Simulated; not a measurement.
# How long does r²SCAN take for C3H4F2OS?

C3H4F2OS (SMILES O=S1C(F)CC1F) has 11 atoms, and is taken here as neutral and with spin multiplicity 1. A run at the r²SCAN-D4/def2-SVP level (122 basis functions) took 2.2 s, on 2 threads of an Intel Xeon at 2.7 GHz. Every run below took under ten seconds.

Neighbour distances include: S–O 1.45 Å, C–S 1.90 to 1.92 Å, C–F 1.36 Å, C–C 1.52 Å. Single points, computed with an electronic-structure code. Each run used 2 threads of an Intel Xeon at 2.7 GHz.

| Method | Basis | Energy (hartree) | Wall time | Notes |
| --- | --- | --- | --- | --- |
| r²SCAN-D4 | def2-SVP (122 functions) | −789.09484 | 2.2 s | no search from other starts |
| HF | STO-3G (43 functions) | −777.44766 | 0.49 s |  |

No cost ratio is given, since the runs differ in settings.

The r²SCAN-D4/def2-SVP run was launched with `dft run input.yaml --threads 2 --pin off --max-ram 4350MiB --events-out events.jsonl --progress --plain --runs-dir runs`.

Each time is the wall time of a single run on a shared host, where other jobs can slow it. The times of the program are those of a development build of December 2026. Unless noted, its times include a search for a lower state from other starts. The results hold for the settings shown, and need not be converged.
